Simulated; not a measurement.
# C2H12N2Si2: results and run times by method

C2H12N2Si2 has 18 atoms, and is taken here as neutral and with spin multiplicity 1. A geometry optimisation at the B3LYP-D4/STO-3G level (50 basis functions) finished in 2.0 min, on 1 thread of an Intel Xeon Platinum 8488C (Sapphire Rapids). Every run below took under five minutes.

Neighbour distances at the start include: Si–Si 2.22 Å, Si–N 1.82 Å, C–N 1.47 Å, Si–H 1.46 Å. Geometry optimisation, computed with an electronic-structure code. Settings: STO-3G (50 functions). B3LYP-D4 took 2.0 min on 1 thread of an Intel Xeon Platinum 8488C (Sapphire Rapids). Result: energy −762.87726 hartree, dipole 1.13 D.

Neighbour distances at the start include: Si–Si 2.22 Å, Si–N 1.82 Å, C–N 1.47 Å, Si–H 1.46 Å. Geometry optimisation, computed with an electronic-structure code. Settings: STO-3G (50 functions). r²SCAN-D4 took 3.3 min on 1 thread of an Arm Neoverse V2. Result: energy −762.71166 hartree, dipole 1.33 D.

The B3LYP-D4 run was launched with `dft run input.yaml --threads 1 --pin off --max-ram 2048MiB --backend cpu --events-out ev --progress --plain --runs-dir out`.

Times are wall-clock times, each measured once on a host shared with other jobs, which makes it rough. The times of the program are those of a development build of December 2026. Unless noted, its times include a search for a lower state from other starts. The results hold for the settings shown, and need not be converged.
